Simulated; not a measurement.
# What PBE and CCSD(T) cost for CH7NSi

CH7NSi has 10 atoms, and is taken here as neutral and with spin multiplicity 1. A run at the CCSD(T)/def2-TZVPP level (202 basis functions) finished in 82 s, on 2 threads of an Arm Neoverse N1.

Neighbour distances include: Si–N 1.59 Å, Si–C 1.85 Å, Si–H 1.49 Å, N–H 1.01 Å. No bond of normal length joins CH5NSi and H2, which come within 2.59 Å. Single points, computed with an electronic-structure code. Each run used 2 threads of an Arm Neoverse N1.

| Method | Basis | Energy (hartree) | Correlation energy (hartree) | HOMO–LUMO gap (eV) | Wall time | Notes |
| --- | --- | --- | --- | --- | --- | --- |
| LDA | def2-TZVPP (202 functions) | −384.52402 | – | – | 1.8 s |  |
| PBE-D4 | def2-TZVPP (202 functions) | −386.28606 | – | – | 3.1 s |  |
| B97M-V | def2-TZVPP (202 functions) | −386.47913 | – | – | 16 s |  |
| r²SCAN-D4 | def2-TZVPP (202 functions) | −386.47700 | – | – | 6.0 s |  |
| HF | STO-3G (26 functions) | −380.69171 | – | – | 0.15 s |  |
| B3LYP-D4 | def2-TZVPP (202 functions) | −386.60405 | – | – | 3.8 s |  |
| PBE0-D4 | def2-TZVPP (202 functions) | −386.32116 | – | 6.27 | 3.9 s |  |
| ωB97M-V | def2-TZVPP (202 functions) | −386.48001 | – | – | 14 s |  |
| B2PLYP | def2-TZVPP (202 functions) | −386.35630 | – | – | 8.0 s | 7 frozen orbitals |
| MP2 | def2-QZVPP (394 functions) | −385.90869 | −0.57908 | – | 28 s | 7 frozen orbitals |
| RPA@PBE | def2-TZVPP (202 functions) | −386.21387 | −0.93703 | – | 9.0 s | 7 frozen orbitals |
| CCSD(T) | def2-TZVPP (202 functions) | −385.91725 | −0.60222 | – | 82 s | 7 frozen orbitals |

On like hardware and at like settings, B2PLYP/def2-TZVPP took about 2.6 times as long as PBE-D4/def2-TZVPP, RPA@PBE/def2-TZVPP about 2.9 times and CCSD(T)/def2-TZVPP about 26 times. No ratio to PBE-D4/def2-TZVPP is drawn for MP2/def2-QZVPP, since the runs differ in settings.

The CCSD(T)/def2-TZVPP run was launched with `dft run in.yaml --threads 2 --pin off --events-out ev --progress --plain --max-ram 4352MiB`.

Each time is the wall time of a single run on a shared host, where other jobs can slow it. The program was a development build of December 2026, and later builds may differ in speed. Unless noted, its times include a search for a lower state from other starts. The results hold for the settings shown, and need not be converged.
